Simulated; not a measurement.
# GaSbH4S: results and run times by method

GaSbH4S (SMILES [GaH2][S][SbH2]) has 7 atoms, and is taken here as neutral and with spin multiplicity 1. A run at the CCSD(T)/def2-TZVPP level (196 basis functions) finished in 85 s, on 4 threads of an Arm Neoverse V1.

Neighbour distances: Sb–S 2.43 Å, Ga–S 2.20 Å, Sb–H 1.71 Å, Ga–H 1.56 Å. Single points, run with an electronic-structure code. Settings: core potential. Each run used 4 threads of an Arm Neoverse V1.

| Method | Basis | Energy (hartree) | Correlation energy (hartree) | HOMO–LUMO gap (eV) | Dipole (D) | Wall time | Notes |
| --- | --- | --- | --- | --- | --- | --- | --- |
| LDA | def2-TZVPP (196 functions) | −2560.94763 | – | 3.93 | – | 1.8 s |  |
| BLYP-D4 | def2-TZVPP (196 functions) | −2565.77093 | – | 3.99 | – | 2.3 s |  |
| B97M-V | def2-TZVPP (196 functions) | −2565.28184 | – | 4.32 | – | 7.5 s |  |
| r²SCAN-D4 | def2-TZVPP (196 functions) | −2565.80341 | – | 4.53 | 1.48 | 4.8 s | also forces |
| CAM-B3LYP-D4 | def2-TZVPP (196 functions) | −2565.86528 | – | 7.89 | – | 4.6 s |  |
| HSE06-D4 | def2-TZVPP (196 functions) | −2565.35261 | – | 5.04 | – | 4.2 s |  |
| PBE0-D4 | def2-TZVPP (196 functions) | −2565.36297 | – | 5.79 | – | 3.8 s |  |
| B2PLYP | def2-TZVPP (196 functions) | −2565.03863 | – | – | – | 6.5 s | 18 frozen orbitals |
| MP2 | def2-QZVPP (361 functions) | −2563.73095 | −1.26481 | – | – | 20 s | 18 frozen orbitals |
| RPA@PBE | def2-TZVPP (196 functions) | −2563.52979 | −1.18309 | – | – | 5.5 s | 18 frozen orbitals |
| CCSD(T) | def2-TZVPP (196 functions) | −2563.22317 | −0.81101 | – | – | 85 s | 18 frozen orbitals |

At the same numerical settings on the same kind of machine, B2PLYP/def2-TZVPP took about 3.7 times as long as LDA/def2-TZVPP, RPA@PBE/def2-TZVPP about 3.1 times and CCSD(T)/def2-TZVPP about 49 times. No ratio to LDA/def2-TZVPP is drawn for r²SCAN-D4/def2-TZVPP or MP2/def2-QZVPP, since the runs differ in settings.

The CCSD(T)/def2-TZVPP run was launched with `dft run in.yaml --threads 4 --pin off --events-out ev --progress --plain --max-ram 10444MiB`.

Each time is the wall time of a single run on a shared host, where other jobs can slow it. The times of the program are those of a development build of December 2026. Unless noted, its times include a search for a lower state from other starts. The results hold for the settings shown, and need not be converged.
